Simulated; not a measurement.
# Timings for C6H14O: LDA, CCSD(T) and more

C6H14O (SMILES CC(C)C(C)(C)O) has 21 atoms, and is taken here as neutral and with spin multiplicity 1. A run at the CCSD(T)/def2-TZVPP level (413 basis functions) finished in 19 s, on one NVIDIA H100 GPU and 2 threads of an AMD EPYC 7R13 (Zen 3).

Neighbour distances: C–O 1.43 Å, C–C 1.52 to 1.54 Å, O–H 0.96 Å, C–H 1.09 to 1.10 Å. Single points, computed with an electronic-structure code. Hardware for each run: one NVIDIA H100 GPU and 2 threads of an AMD EPYC 7R13 (Zen 3).

| Method | Basis | Energy (hartree) | Correlation energy (hartree) | HOMO–LUMO gap (eV) | Dipole (D) | Wall time | Notes |
| --- | --- | --- | --- | --- | --- | --- | --- |
| LDA | def2-TZVPP (413 functions) | −309.62898 | – | 6.08 | – | 2.4 s |  |
| BLYP-D4 | def2-TZVPP (413 functions) | −312.29016 | – | 6.03 | – | 4.2 s |  |
| B97M-V | def2-TZVPP (413 functions) | −312.40998 | – | 6.75 | – | 3.7 s |  |
| r²SCAN-D4 | def2-TZVPP (413 functions) | −312.23868 | – | 7.11 | 1.46 | 4.8 s | also forces |
| CAM-B3LYP-D4 | def2-TZVPP (413 functions) | −312.27103 | – | 10.75 | – | 2.6 s |  |
| HSE06-D4 | def2-TZVPP (413 functions) | −312.04028 | – | 7.74 | – | 3.0 s |  |
| PBE0-D4 | def2-TZVPP (413 functions) | −312.06029 | – | 8.52 | – | 2.7 s |  |
| B2PLYP | def2-TZVPP (413 functions) | −312.13898 | – | – | – | 4.7 s | 7 frozen orbitals |
| MP2 | def2-QZVPP (819 functions) | −311.75237 | −1.39366 | – | – | 15 s | 7 frozen orbitals |
| RPA@PBE | def2-TZVPP (413 functions) | −312.43596 | −2.16029 | – | – | 7.5 s | 7 frozen orbitals |
| CCSD(T) | def2-TZVPP (413 functions) | −311.77299 | −1.42886 | – | – | 19 s | 7 frozen orbitals |

No ratio to LDA/def2-TZVPP is drawn for the higher levels, because of different settings or a GPU on a shared host.

The CCSD(T)/def2-TZVPP run was launched with `dft run in.yaml --threads 2 --pin off --events-out ev --progress --plain --max-ram 32768MiB --backend cuda --devices 0, --max-vram 18GiB`.

Times are wall-clock times, each measured once on a host shared with other jobs, which makes it rough. Other jobs may have used the GPU too. The times of the program are those of a development build of December 2026. Unless noted, its times include a search for a lower state from other starts. The results hold for the settings shown, and need not be converged.
